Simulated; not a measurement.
# What HF and r²SCAN cost for GeSi2H3F

GeSi2H3F (SMILES F[Si][GeH]=[SiH2]) has 7 atoms, and is taken here as neutral and with spin multiplicity 1. A run at the r²SCAN-D4/def2-SVP level (97 basis functions) needed 1.9 s, on 1 thread of an Intel Xeon Platinum 8488C (Sapphire Rapids). Every run below took under ten seconds.

Neighbour distances: Ge–Si 2.29 to 2.43 Å, Si–F 1.67 Å, Ge–H 1.62 Å, Si–H 1.47 to 1.48 Å. Single points, computed with an electronic-structure code. Each one ran with 1 thread of an Intel Xeon Platinum 8488C (Sapphire Rapids).

| Method | Basis | Energy (hartree) | HOMO–LUMO gap (eV) | Wall time | Notes |
| --- | --- | --- | --- | --- | --- |
| r²SCAN-D4 | def2-SVP (97 functions) | −2756.97464 | 1.65 | 1.9 s | no search from other starts |
| HF | STO-3G (44 functions) | −2722.61447 | – | 0.36 s |  |

No ratio is drawn from the two times, since the runs differ in settings.

The r²SCAN-D4/def2-SVP run was launched with `dft run input.yaml --threads 1 --pin off --max-ram 2610MiB --events-out events.jsonl --progress --plain --runs-dir runs`.

Times are wall-clock times, each measured once on a shared host, where other jobs can slow it. The times of the program are those of a development build of December 2026. Unless noted, its times include a search for a lower state from other starts. Results belong to these settings; their convergence is not shown here.
